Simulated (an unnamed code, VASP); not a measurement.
# What PBE and r²SCAN cost for EuSnO3

The system is a crystal of composition EuSnO3. A relaxation of cell and atoms at the r²SCAN+U level (5 atoms, 4×4×4 k mesh) took 42 min in VASP, with 1 MPI rank on an AMD EPYC 7R13 (Zen 3).

Starting cell: 5 atoms, space group Pm-3m, edges of 4.076 Å, angles of 90°, 13.54 Å³ per atom. Relaxation of cell and atoms, run with VASP 6.6.1. Further output: populations. Settings: plane waves to 800 eV with PAW (Eu, O, Sn_d); a 4×4×4 k mesh; spin-polarised. r²SCAN+U (U = 4.5 eV on Eu) took 42 min with 1 MPI rank on an AMD EPYC 7R13 (Zen 3). Result: relaxed volume 13.50 Å³/atom, no gap, net moment 6.97 μB.

The time of r²SCAN+U includes a first relaxation with PBE, which took 29 min. A busy host probably lengthened the run of r²SCAN+U.

The cell is the same as at the start above. Single point with forces and stress, computed with the unnamed code. Settings: plane waves to 420 eV with PAW; a 7×7×7 k mesh; spin-polarised; PBE. Result: no gap, pressure 5.6 GPa, net moment 6.88 μB.

Each step of the r²SCAN+U run was launched with `mpirun -np 1 vasp_std > vasp.out`.

Times are wall-clock times, each measured once on a host shared with other jobs, which makes it rough. The results hold for the settings shown, and need not be converged.
